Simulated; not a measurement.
# C2H5CuO2: results and run times by method

C2H5CuO2 has 10 atoms, and is taken here as neutral and with spin multiplicity 1. A run at the r²SCAN-D4/def2-SVP level (112 basis functions) finished in 1.2 s, on 2 threads of an Intel Xeon 6975P-C (Granite Rapids).

Neighbour distances include: Cu–O 1.96 Å, C–O 1.16 Å, C–C 1.29 Å, Cu–H 1.43 Å. No bond of normal length joins C2H2O and CuH3O, which come within 2.04 Å. Single points, computed with an electronic-structure code. Each run used 2 threads of an Intel Xeon 6975P-C (Granite Rapids).
- r²SCAN-D4 (def2-SVP, 112 functions; no search from other starts): 1.2 s; energy −1869.59446 hartree
- HF (STO-3G, 43 functions): 0.92 s; energy −1845.47830 hartree

No cost ratio is given, since the runs differ in settings.

The r²SCAN-D4/def2-SVP run was launched with `dft run input.yaml --threads 2 --pin off --max-ram 4350MiB --events-out events.jsonl --progress --plain --runs-dir runs`.

Each time is the wall time of a single run on a shared host, where other jobs can slow it. The program was a development build of December 2026, and later builds may differ in speed. Unless noted, its times include a search for a lower state from other starts. Results belong to these settings; their convergence is not shown here.
